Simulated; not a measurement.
# Zn2Pb3 at 2 levels of theory: results, times and hardware

The system is a crystal of composition Zn2Pb3. A run at the r²SCAN level (5 atoms, 6×6×6 k mesh) needed 18 s, on 1 thread of an Intel Xeon Platinum 8375C (Ice Lake). Every run below took under five minutes.

Cell: 5 atoms, space group P-3m1, edges of 4.925, 4.925 and 6.557 Å, angles of 90°, 90° and 120°, 27.54 Å³ per atom. Single points with forces and stress, run with an electronic-structure code. Settings: a 6×6×6 k mesh; no spin polarisation. Each one ran with 1 thread of an Intel Xeon Platinum 8375C (Ice Lake).
- PBE (plane waves to 420 eV with PAW; also bands on a path, DOS, Bader charges, populations and fields on a grid): 80 s; no gap, pressure 0.0 GPa, largest force 0.004 eV/Å
- r²SCAN (plane waves to 500 eV with PAW): 18 s; no gap, pressure −1.7 GPa, largest force 0.091 eV/Å

No cost ratio is given, since the runs differ in settings.

The r²SCAN run was launched with `dft run input.yaml --threads 1 --pin off --max-ram 2560MiB --backend cpu --events-out ev --progress --plain --runs-dir out`.

Times are wall-clock times, each measured once on a host shared with other jobs, which makes it rough. The program was a development build of December 2026, and later builds may differ in speed. The results hold for the settings shown, and need not be converged.
